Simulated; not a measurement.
# C4H7NOS: results and run times by method

C4H7NOS (SMILES CC(=S)N(C)C=O) has 14 atoms, and is taken here as neutral and with spin multiplicity 1. A run at the CCSD(T)/def2-SVP level (137 basis functions) finished in 26 s, on 4 threads of an Arm Neoverse V1. Every run below took under a minute.

Neighbour distances include: C–S 1.65 Å, C–O 1.21 Å, C–N 1.39 to 1.46 Å, C–C 1.51 Å. Single points, run with an electronic-structure code. Each one ran with 4 threads of an Arm Neoverse V1.

| Method | Basis | Energy (hartree) | Correlation energy (hartree) | Wall time | Notes |
| --- | --- | --- | --- | --- | --- |
| MP2 | def2-TZVPP (326 functions) | −683.77891 | −1.27356 | 8.4 s | 11 frozen orbitals |
| CCSD(T) | def2-SVP (137 functions) | −683.16138 | −1.11713 | 26 s | 11 frozen orbitals |

No cost ratio is given, since the runs differ in settings.

Another geometry was used too. Neighbour distances include: C–S 1.64 Å, C–O 1.20 Å, C–N 1.37 to 1.45 Å, C–C 1.49 Å. Single point, run with an electronic-structure code. Settings: def2-SVP (137 functions); no search from other starts. r²SCAN-D4 took 1.9 s on 4 threads of an Arm Neoverse V1. Result: energy −684.28605 hartree.

The CCSD(T)/def2-SVP run was launched with `dft run input.yaml --threads 4 --pin off --max-ram 7830MiB --events-out events.jsonl --progress --plain --runs-dir runs`.

Times are wall-clock times, each measured once on a host shared with other jobs, which makes it rough. The program was a development build of December 2026, and later builds may differ in speed. Unless noted, its times include a search for a lower state from other starts. Results belong to these settings; their convergence is not shown here.
